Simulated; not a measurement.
Timings for NiAl47O72: PBEsol and HSE06

The system is a supercell of composition NiAl47O72. A run at the HSE06 level (120 atoms, 1×1×1 shifted k mesh) needed 52 s, on one NVIDIA GB200 GPU and 8 threads of an Arm Neoverse V2. Every run below took under a minute.

Cell: 120 atoms, edges of 9.548, 9.548 and 13.014 Å, angles of 90°, 90° and 120°, 8.56 Å³ per atom. Single point with forces, populations and analysis of states, computed with an electronic-structure code. Settings: plane waves to 420 eV with PAW; a 1×1×1 shifted k mesh; spin-polarised; symmetry off. HSE06 took 52 s on one NVIDIA GB200 GPU and 8 threads of an Arm Neoverse V2. Result: gap 2.37 eV, largest force 0.260 eV/Å, net moment 1.00 μB.

Starting cell: 120 atoms, edges of 9.548, 9.548 and 13.014 Å, angles of 90°, 90° and 120°, 8.56 Å³ per atom. Its atoms' positions may differ from those above. Relaxation of the atoms, computed with an electronic-structure code. Further output: populations. Settings: plane waves to 420 eV with PAW; a 1×1×1 shifted k mesh; spin-polarised; symmetry off. PBEsol took 9.8 s on one NVIDIA GB200 GPU and 8 threads of an Arm Neoverse V2. Result: gap 0.23 eV, net moment 1.00 μB.

The HSE06 run was launched with:
    dft run in.yaml --threads 8 --pin off --max-ram 118750MiB --runs-dir r --events-out ev --progress --plain --backend cuda --devices 0, --max-vram 170GiB

Each time is the wall time of a single run on a shared host, where other jobs can slow it. Other jobs may have used the GPU too. The times of the program are those of a development build of December 2026. With spin, its times can include a search for a lower state. Gaps lie between the cell's highest filled and lowest empty level on the k mesh. The 1×1×1 mesh is coarse, and a denser one would cost more. The results hold for the settings shown, and need not be converged.
